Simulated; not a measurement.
# LiBNS2 at 2 levels of theory: results, times and hardware

LiBNS2 (SMILES [Li][N]B1SS1) has 5 atoms, and is taken here as neutral and with spin multiplicity 2. A run at the r²SCAN-D4/def2-SVP level (73 basis functions) needed 4.5 s, on 1 thread of an Arm Neoverse V1. Every run below took under ten seconds.

Neighbour distances: S–S 2.04 Å, B–S 1.87 Å, B–N 1.28 Å, Li–N 1.70 Å. Single points, computed with an electronic-structure code. Settings: unrestricted. Each run used 1 thread of an Arm Neoverse V1.

| Method | Basis | Energy (hartree) | Wall time | Notes |
| --- | --- | --- | --- | --- |
| r²SCAN-D4 | def2-SVP (73 functions) | −883.11779 | 4.5 s | no search from other starts |
| HF | STO-3G (33 functions) | −871.83537 | 1.9 s |  |

No cost ratio is given, since the runs differ in settings.

The r²SCAN-D4/def2-SVP run was launched with `dft run input.yaml --threads 1 --pin off --max-ram 2610MiB --events-out events.jsonl --progress --plain --runs-dir runs`.

Times are wall-clock times, each measured once on a host shared with other jobs, which makes it rough. The times of the program are those of a development build of December 2026. Unless noted, its times include a search for a lower state from other starts. The results hold for the settings shown, and need not be converged.
